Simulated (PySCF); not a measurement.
C5H2F3O2: results and run times by method

C5H2F3O2 (SMILES O=C([O-])C=CC(F)=C(F)F) has 12 atoms, and is taken here with a charge of −1 and with spin multiplicity 1. An NMR calculation at the PBE0/pcSseg-1 level (180 basis functions) took 22 s in PySCF, on 1 thread of an Intel Xeon at 2.6 GHz.

Neighbour distances: C–F 1.34 to 1.36 Å, C–O 1.24 Å, C–C 1.33 to 1.57 Å, C–H 1.08 Å. NMR calculations, computed with PySCF 2.14.0 (with in-house routines). Settings: pcSseg-1 (180 functions); density fitting. Each one ran with 1 thread of an Intel Xeon at 2.6 GHz.

Method  Mean C shielding (ppm)  Mean H shielding (ppm)  HOMO–LUMO gap (eV)  Wall time  Notes
B97-2   38.5                    25.15                   4.84                23 s       continuum solvent, chloroform
PBE0    36.6                    25.00                   4.27                22 s

No cost ratio is given, since the runs differ in settings.

Times are wall-clock times, each measured once on a shared host, where other jobs can slow it. Results belong to these settings; their convergence is not shown here.
